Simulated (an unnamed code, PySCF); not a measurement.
# C3H7O at 2 levels of theory: results, times and hardware

C3H7O has 11 atoms, and is taken here with a charge of −1 and with spin multiplicity 3, which need not be its ground state. A run at the ωB97X-D3(BJ)/ma-def2-TZVP level (182 basis functions) needed 26 s in PySCF, on 1 thread of an Arm Neoverse V1.

Neighbour distances: C–O 1.35 Å, C–C 1.52 Å, C–H 1.10 to 1.12 Å. Single point, run with PySCF 2.14.0 (with in-house routines). Settings: ma-def2-TZVP (182 functions); unrestricted; density fitting. ωB97X-D3(BJ) took 26 s on 1 thread of an Arm Neoverse V1. Result: energy −193.79775 hartree.

The highest filled level lies above zero in at least one run, where the extra charge is then held only by the finite basis.

Another geometry was used too. Neighbour distances: C–O 1.30 Å, C–C 1.52 to 1.58 Å, C–H 1.09 to 1.16 Å. Single point, run with the unnamed code. Settings: def2-SVPD (139 functions); unrestricted; no search from other starts; r²SCAN-D4 on 2 threads of an Intel Xeon at 2.7 GHz. Result: energy −193.36135 hartree.

The r²SCAN-D4/def2-SVPD run was launched with `dft run input.yaml --threads 2 --pin off --max-ram 4350MiB --events-out events.jsonl --progress --plain --runs-dir runs`.

Each time is the wall time of a single run on a shared host, where other jobs can slow it. The unnamed code was a development build of December 2026. The results hold for the settings shown, and need not be converged.
